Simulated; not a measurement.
# The cost of calculations on C3H11BSSi

C3H11BSSi (SMILES CC[BH-]1C[S+]1[SiH3]) has 17 atoms, and is taken here as neutral and with spin multiplicity 1. A run at the CCSD(T)/def2-SVP level (147 basis functions) took 27 s, on 4 threads of an Arm Neoverse V1. Every run below took under a minute.

Neighbour distances include: Si–S 2.19 Å, C–S 1.88 Å, B–S 2.19 Å, C–C 1.53 Å. Single points, run with an electronic-structure code. Each run used 4 threads of an Arm Neoverse V1.
- MP2 (def2-TZVPP, 362 functions; 14 frozen orbitals): 11 s; energy −832.18284 hartree, correlation energy −0.94620 hartree
- CCSD(T) (def2-SVP, 147 functions; 14 frozen orbitals): 27 s; energy −831.71461 hartree, correlation energy −0.87304 hartree

No cost ratio is given, since the runs differ in settings.

Another geometry was used too. Neighbour distances include: Si–S 2.17 Å, C–S 1.85 Å, B–S 2.12 Å, C–C 1.53 Å. Single point, computed with an electronic-structure code. Settings: def2-SVP (147 functions); no search from other starts. r²SCAN-D4 took 2.4 s on 4 threads of an Arm Neoverse V1. Result: energy −833.01212 hartree.

The CCSD(T)/def2-SVP run was launched with `dft run input.yaml --threads 4 --pin off --max-ram 7830MiB --events-out events.jsonl --progress --plain --runs-dir runs`.

Times are wall-clock times, each measured once on a shared host, where other jobs can slow it. The program was a development build of December 2026, and later builds may differ in speed. Unless noted, its times include a search for a lower state from other starts. Results belong to these settings; their convergence is not shown here.
